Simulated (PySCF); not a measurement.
# Timings for NdNH3: PBE, B3LYP and more

NdNH3 has 5 atoms, and is taken here with a charge of +3 and with spin multiplicity 1. A run at the B3LYP level (62 basis functions) took 7.1 s in PySCF, on 2 threads of an Arm Neoverse V1, building on an earlier run.

Neighbour distances: Nd–N 2.39 Å, N–H 1.05 Å. Single points with forces, computed with PySCF 2.14.0. Settings: Nd lcecp-1-SVP with ECP49, N def2-SVP, H def2-SVP (62 functions); density fitting; 3 f electrons in the core, outside the multiplicity; started from an earlier run. Hardware for each run: 2 threads of an Arm Neoverse V1.
- BP86: 2.0 s; energy −89.19754 hartree, HOMO–LUMO gap 4.96 eV
- PBE: 2.0 s; energy −89.08300 hartree, HOMO–LUMO gap 4.80 eV
- TPSS: 2.8 s; energy −89.16461 hartree, HOMO–LUMO gap 5.06 eV
- B3LYP: 7.1 s; energy −89.15547 hartree, HOMO–LUMO gap 6.53 eV

No ratio to PBE is drawn for TPSS or B3LYP, because of a start from an earlier run.

The B3LYP run was launched with `OMP_NUM_THREADS=2 python run.py`.

Times are wall-clock times, each measured once on a shared host, where other jobs can slow it. Results belong to these settings; their convergence is not shown here.
